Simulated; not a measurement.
# What LDA and CCSD(T) cost for C6H19N4Ta

C6H19N4Ta has 30 atoms, and is taken here as neutral and with spin multiplicity 1. A run at the CCSD(T)/def2-TZVPP level (632 basis functions) finished in 2.2 min, on one NVIDIA H100 GPU and 11 threads of an AMD EPYC 7R13 (Zen 3). Every run below took under five minutes.

Neighbour distances include: Ta–N 1.78 to 2.00 Å, Ta–C 2.99 Å, C–N 1.44 Å, N–H 1.00 Å. Single points, run with an electronic-structure code. Settings: core potential. Each one ran with one NVIDIA H100 GPU and 11 threads of an AMD EPYC 7R13 (Zen 3).

| Method | Basis | Energy (hartree) | Correlation energy (hartree) | HOMO–LUMO gap (eV) | Dipole (D) | Wall time | Notes |
| --- | --- | --- | --- | --- | --- | --- | --- |
| LDA | def2-TZVPP (632 functions) | −512.24290 | – | 3.99 | – | 2.5 s |  |
| revPBE-D4 | def2-TZVPP (632 functions) | −516.38738 | – | 4.18 | – | 2.6 s |  |
| B97M-V | def2-TZVPP (632 functions) | −516.36955 | – | 4.50 | – | 3.6 s |  |
| r²SCAN-D4 | def2-TZVPP (632 functions) | −516.16187 | – | 4.58 | 1.66 | 3.4 s | also forces |
| HSE06-D4 | def2-TZVPP (632 functions) | −515.82146 | – | 5.38 | – | 2.7 s |  |
| PBE0-D4 | def2-TZVPP (632 functions) | −515.85020 | – | 6.14 | – | 2.6 s |  |
| r²SCAN0-D4 | def2-TZVPP (632 functions) | −516.05199 | – | 6.52 | – | 2.8 s |  |
| PBE-QIDH | def2-TZVPP (632 functions) | −515.68253 | – | – | – | 4.1 s | 10 frozen orbitals |
| MP2 | def2-QZVPP (1221 functions) | −515.25273 | −2.51493 | – | – | 7.5 s | 10 frozen orbitals |
| RPA@PBE | def2-TZVPP (632 functions) | −516.29819 | −3.72267 | – | – | 6.5 s | 10 frozen orbitals |
| CCSD(T) | def2-TZVPP (632 functions) | −515.22153 | −2.50640 | – | – | 2.2 min | 10 frozen orbitals |

No ratio to LDA/def2-TZVPP is drawn for the higher levels, because of different settings or a GPU on a shared host.

The CCSD(T)/def2-TZVPP run was launched with `dft run in.yaml --threads 11 --pin off --events-out ev --progress --plain --max-ram 110592MiB --backend cuda --devices 0, --max-vram 75GiB`.

Each time is the wall time of a single run on a host shared with other jobs, which makes it rough. The program was a development build of December 2026, and later builds may differ in speed. Unless noted, its times include a search for a lower state from other starts. Results belong to these settings; their convergence is not shown here.
